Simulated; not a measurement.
# What r²SCAN and CCSD(T) cost for C4H6BNO

C4H6BNO (SMILES NB1C=CC=C1O) has 13 atoms, and is taken here as neutral and with spin multiplicity 1. A run at the CCSD(T)/def2-SVP level (128 basis functions) needed 12 s, on 2 threads of an Intel Xeon 6975P-C (Granite Rapids).

Neighbour distances include: C–O 1.36 Å, C–C 1.35 to 1.49 Å, B–N 1.39 Å, B–C 1.57 to 1.61 Å. Single points, run with an electronic-structure code. Each run used 2 threads of an Intel Xeon 6975P-C (Granite Rapids).
- MP2 (def2-TZVPP, 301 functions; 7 frozen orbitals): 7.5 s; energy −310.25189 hartree, correlation energy −1.16683 hartree
- CCSD(T) (def2-SVP, 128 functions; 7 frozen orbitals): 12 s; energy −309.76543 hartree, correlation energy −1.03355 hartree

No cost ratio is given, since the runs differ in settings.

Another geometry was used too. Neighbour distances include: C–O 1.37 Å, C–C 1.34 to 1.47 Å, B–N 1.38 Å, B–C 1.57 to 1.59 Å. Single point, run with an electronic-structure code. Settings: def2-SVP (128 functions); no search from other starts. r²SCAN-D4 took 1.3 s on 2 threads of an Intel Xeon 6975P-C (Granite Rapids). Result: energy −310.45583 hartree, HOMO–LUMO gap 2.20 eV.

The CCSD(T)/def2-SVP run was launched with `dft run input.yaml --threads 2 --pin off --max-ram 5220MiB --events-out events.jsonl --progress --plain --runs-dir runs`.

Times are wall-clock times, each measured once on a shared host, where other jobs can slow it. The times of the program are those of a development build of December 2026. Unless noted, its times include a search for a lower state from other starts. The results hold for the settings shown, and need not be converged.
